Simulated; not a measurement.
# How long does r²SCAN take for GaAlSi2H3Cl?

GaAlSi2H3Cl has 8 atoms, and is taken here as neutral and with spin multiplicity 1. A run at the r²SCAN-D4/def2-SVP level (119 basis functions) finished in 3.3 s, on 2 threads of an Intel Xeon Platinum 8259CL (Cascade Lake). Every run below took under ten seconds.

Neighbour distances include: Ga–Cl 2.15 Å, Ga–Si 2.63 Å, Ga–Al 2.82 Å, Si–Si 2.37 Å. Single points, computed with an electronic-structure code. Hardware for each run: 2 threads of an Intel Xeon Platinum 8259CL (Cascade Lake).

| Method | Basis | Energy (hartree) | HOMO–LUMO gap (eV) | Wall time | Notes |
| --- | --- | --- | --- | --- | --- |
| r²SCAN-D4 | def2-SVP (119 functions) | −3207.46537 | 0.66 | 3.3 s | no search from other starts |
| HF | STO-3G (57 functions) | −3167.28188 | – | 2.0 s |  |

No cost ratio is given, since the runs differ in settings.

The r²SCAN-D4/def2-SVP run was launched with `dft run input.yaml --threads 2 --pin off --max-ram 4350MiB --events-out events.jsonl --progress --plain --runs-dir runs`.

Times are wall-clock times, each measured once on a host shared with other jobs, which makes it rough. The times of the program are those of a development build of December 2026. Unless noted, its times include a search for a lower state from other starts. Results belong to these settings; their convergence is not shown here.
